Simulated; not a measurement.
# Timings for Zn16HO16: PBE, HSE06 and more

The system is a supercell of composition Zn16HO16. A run at the HSE06 level (33 atoms, 1×1×1 shifted k mesh) needed 2.0 min, on one NVIDIA H100 GPU and 2 threads of an AMD EPYC 7R13 (Zen 3), building on an earlier run.

Cell: 33 atoms, edges of 6.559, 6.559 and 10.586 Å, angles of 90°, 90° and 120°, 11.95 Å³ per atom. Single points with forces, computed with an electronic-structure code. Settings: spin-polarised; total moment held. Each one ran with one NVIDIA H100 GPU and 2 threads of an AMD EPYC 7R13 (Zen 3).

| Method | Basis | k mesh | Gap (eV) | Largest force (eV/Å) | Net moment (μB) | Wall time | Notes |
| --- | --- | --- | --- | --- | --- | --- | --- |
| PBE | PAW, 420 eV | 2×2×2 shifted | none | 0.220 | 1.00 | 52 s | started from an earlier run; also populations, field gradients and analysis of states |
| r²SCAN | PAW, 500 eV | 1×1×1 shifted | 0.15 | 0.418 | 1.00 | 37 s |  |
| HSE06 | PAW, 420 eV | 1×1×1 shifted | 0.64 | 0.620 | 1.00 | 2.0 min | started from an earlier run; also populations, field gradients and analysis of states |

No ratio to PBE is drawn for r²SCAN or HSE06, since the runs differ in settings. At one k point in this cell, the results of HSE06 may be off. A busy host probably lengthened the run of PBE.

Each time is the wall time of a single run on a shared host, where other jobs can slow it. Other jobs may have used the GPU too. The program was a development build of December 2026, and later builds may differ in speed. With spin, its times can include a search for a lower state. Gaps lie between the cell's highest filled and lowest empty level on the k mesh. The 1×1×1 and 2×2×2 meshes are coarse, and a denser one would cost more. The results hold for the settings shown, and need not be converged.
